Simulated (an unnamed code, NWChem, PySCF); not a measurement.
What PBE and MP2 cost for CH2I

CH2I (SMILES [CH2]I) has 4 atoms, and is taken here as neutral and with spin multiplicity 2. A geometry optimisation at the MP2/def2-TZVPP level (109 basis functions) needed 40 s in the unnamed code, on 2 threads of an Arm Neoverse N1.

Neighbour distances: C–I 2.03 Å, C–H 1.08 Å. Single points, run with the unnamed code. Settings: STO-3G (34 functions); unrestricted. Hardware for each run: 1 thread of an Arm Neoverse V2.

Method    Energy (hartree)  Correlation energy (hartree)  Wall time  Notes
PBE       −6890.90345       –                             2.0 s
SVWN5     −6885.08407       –                             1.2 s
r²SCAN    −6891.76206       –                             6.6 s
HF        −6889.19870       –                             0.36 s
B3LYP     −6891.59792       –                             2.2 s
HSE06     −6891.29366       –                             2.7 s
PBE0      −6891.27064       –                             2.3 s
B2PLYP    −6891.02250       –                             2.4 s      19 frozen orbitals
MP2       −6889.24446       −0.04576                      0.36 s     19 frozen orbitals
RPA@PBE   −6889.29878       −0.11002                      2.3 s      19 frozen orbitals
CCSD(T)   −6889.26458       −0.06587                      0.52 s     19 frozen orbitals
CCSDT     −6889.26480       −0.06609                      0.96 s     19 frozen orbitals
CCSDT(Q)  −6889.26483       −0.06612                      1.6 s      19 frozen orbitals
full CI   −6889.26481       –                             2.6 s      19 frozen orbitals

No ratio to PBE is drawn for the higher levels, because of different settings or searches for a lower state. CCSDT(Q) lies 0.25 millihartree below CCSD(T).

Neighbour distances at the start: C–I 2.03 Å, C–H 1.08 Å. Geometry optimisations, computed with the unnamed code. Settings: def2-TZVPP (109 functions); unrestricted; core potential. Hardware for each run: 2 threads of an Arm Neoverse N1.

Method     Energy (hartree)  Correlation energy (hartree)  Dipole (D)  Wall time  Notes
PBE-D4     −336.89838        –                             0.55        16 s
r²SCAN-D4  −337.05814        –                             0.80        29 s
B3LYP-D4   −337.06661        –                             0.66        17 s
B2PLYP     −336.75802        –                             –           58 s       5 frozen orbitals
MP2        −336.29968        −0.64402                      –           40 s       5 frozen orbitals

No ratio to PBE-D4 is drawn for the higher levels, because of different settings or possibly different numbers of steps.

Another geometry was used too. Neighbour distances: C–I 2.04 Å, C–H 1.09 Å. Single points, run with PySCF 2.14.0 (with in-house routines). Settings: def2-TZVP (93 functions); unrestricted; density fitting; core potential. Each run used 1 thread of an Arm Neoverse V2.

Method         Energy (hartree)  Dipole (D)
PBE-D3(BJ)     −336.89782        0.57
r²SCAN-D3(BJ)  −337.05728        0.81
HF             −335.65473        1.21
PBE0-D3(BJ)    −336.92876        0.77

No ratio to PBE-D3(BJ) is drawn for r²SCAN-D3(BJ) or PBE0-D3(BJ), because of different settings or a very short run.

Neighbour distances: C–I 2.03 Å, C–H 1.08 Å. Single points, run with NWChem 7.3.0. Settings: unrestricted.

Method  Basis                     Energy (hartree)  Correlation energy (hartree)  Dipole (D)  Hardware                                               Notes
SVWN5   def2-TZVP (93 functions)  −336.17204        –                             0.47        1 thread, Intel Xeon Platinum 8488C (Sapphire Rapids)  core potential
r²SCAN  STO-3G (34 functions)     −6891.76206       –                             0.97        1 thread, AMD EPYC 9R45 (Zen 5)                        also forces
B3LYP   def2-TZVP (93 functions)  −337.06239        –                             0.65        1 thread, AMD EPYC 9R45 (Zen 5)                        core potential; also forces
MP2     def2-SVP (50 functions)   −335.83486        −0.23680                      –           1 thread, AMD EPYC 9R45 (Zen 5)                        5 frozen orbitals; core potential; also forces

No ratio to SVWN5/def2-TZVP is drawn for r²SCAN/STO-3G, B3LYP/def2-TZVP or MP2/def2-SVP, since the runs differ in hardware and settings.

The MP2/def2-TZVPP run was launched with:
    dft run input.yaml --threads 2 --pin off --max-ram 5120MiB --backend cpu --events-out ev --progress --plain --runs-dir out

Each time is the wall time of a single run on a host shared with other jobs, which makes it rough. The unnamed code was a development build of December 2026, and later builds may differ in speed. Unless noted, its times include a search for a lower state from other starts. The results hold for the settings shown, and need not be converged.
